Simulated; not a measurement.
# What LDA and CCSD(T) cost for C2H2BBr

C2H2BBr (SMILES BrB1C=C1) has 6 atoms, and is taken here as neutral and with spin multiplicity 1. A run at the CCSD(T)/def2-TZVPP level (169 basis functions) took 50 s, on 2 threads of an Arm Neoverse V1. Every run below took under a minute.

Neighbour distances: B–Br 1.88 Å, C–C 1.35 Å, B–C 1.46 Å, C–H 1.08 Å. Single points, computed with an electronic-structure code. Hardware for each run: 2 threads of an Arm Neoverse V1.

| Method | Basis | Energy (hartree) | Correlation energy (hartree) | HOMO–LUMO gap (eV) | Dipole (D) | Wall time | Notes |
| --- | --- | --- | --- | --- | --- | --- | --- |
| LDA | def2-TZVPP (169 functions) | −2671.87183 | – | 4.47 | – | 1.1 s |  |
| revPBE-D4 | def2-TZVPP (169 functions) | −2676.19643 | – | 4.66 | – | 1.8 s |  |
| B97M-V | def2-TZVPP (169 functions) | −2675.98892 | – | 5.40 | – | 8.5 s |  |
| r²SCAN-D4 | def2-TZVPP (169 functions) | −2676.35311 | – | 5.18 | 2.09 | 4.2 s | also forces |
| BHLYP-D4 | def2-TZVPP (169 functions) | −2676.36977 | – | 9.36 | – | 2.8 s |  |
| HSE06-D4 | def2-TZVPP (169 functions) | −2676.00539 | – | 6.21 | – | 2.8 s |  |
| PBE0-D4 | def2-TZVPP (169 functions) | −2676.00749 | – | 7.00 | – | 2.6 s |  |
| B2PLYP | def2-TZVPP (169 functions) | −2675.95345 | – | – | – | 4.4 s | 12 frozen orbitals |
| MP2 | def2-QZVPP (320 functions) | −2675.08358 | −1.01037 | – | – | 15 s | 12 frozen orbitals |
| RPA@PBE | def2-TZVPP (169 functions) | −2675.02730 | −1.04593 | – | – | 4.1 s | 12 frozen orbitals |
| CCSD(T) | def2-TZVPP (169 functions) | −2674.73702 | −0.71714 | – | – | 50 s | 12 frozen orbitals |

With matching settings and hardware, B2PLYP/def2-TZVPP took about 4.0 times as long as LDA/def2-TZVPP, RPA@PBE/def2-TZVPP about 3.7 times and CCSD(T)/def2-TZVPP about 45 times. No ratio to LDA/def2-TZVPP is drawn for r²SCAN-D4/def2-TZVPP or MP2/def2-QZVPP, since the runs differ in settings.

The CCSD(T)/def2-TZVPP run was launched with `dft run in.yaml --threads 2 --pin off --events-out ev --progress --plain --max-ram 4352MiB`.

Times are wall-clock times, each measured once on a host shared with other jobs, which makes it rough. The times of the program are those of a development build of December 2026. Unless noted, its times include a search for a lower state from other starts. The results hold for the settings shown, and need not be converged.
